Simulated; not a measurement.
# The cost of calculations on CH2STe

CH2STe has 5 atoms, and is taken here as neutral and with spin multiplicity 1. A run at the CCSD(T)/def2-TZVPP level (151 basis functions) needed 53 s, on 2 threads of an Arm Neoverse V1.

Neighbour distances: Te–S 2.22 Å, C–Te 1.97 Å, Te–H 1.70 Å, C–H 1.11 Å. Single points, run with an electronic-structure code. Settings: def2-TZVPP (151 functions); core potential. Each one ran with 2 threads of an Arm Neoverse V1.
- PBE-D4: 1.9 s; energy −705.15513 hartree
- r²SCAN-D4: 4.5 s; energy −705.42547 hartree
- B3LYP-D4: 2.8 s; energy −705.48202 hartree
- PBE0-D4: 2.7 s; energy −705.19150 hartree, HOMO–LUMO gap 3.21 eV
- ωB97M-V: 9.0 s; energy −705.28727 hartree
- CCSD(T) (10 frozen orbitals): 53 s; energy −704.22878 hartree, correlation energy −0.84208 hartree

With matching settings and hardware, r²SCAN-D4 took about 2.3 times as long as PBE-D4, ωB97M-V about 4.7 times and CCSD(T) about 28 times.

The CCSD(T) run was launched with `dft run in.yaml --threads 2 --pin off --events-out ev --progress --plain --max-ram 4352MiB`.

Each time is the wall time of a single run on a host shared with other jobs, which makes it rough. The times of the program are those of a development build of December 2026. Unless noted, its times include a search for a lower state from other starts. Results belong to these settings; their convergence is not shown here.
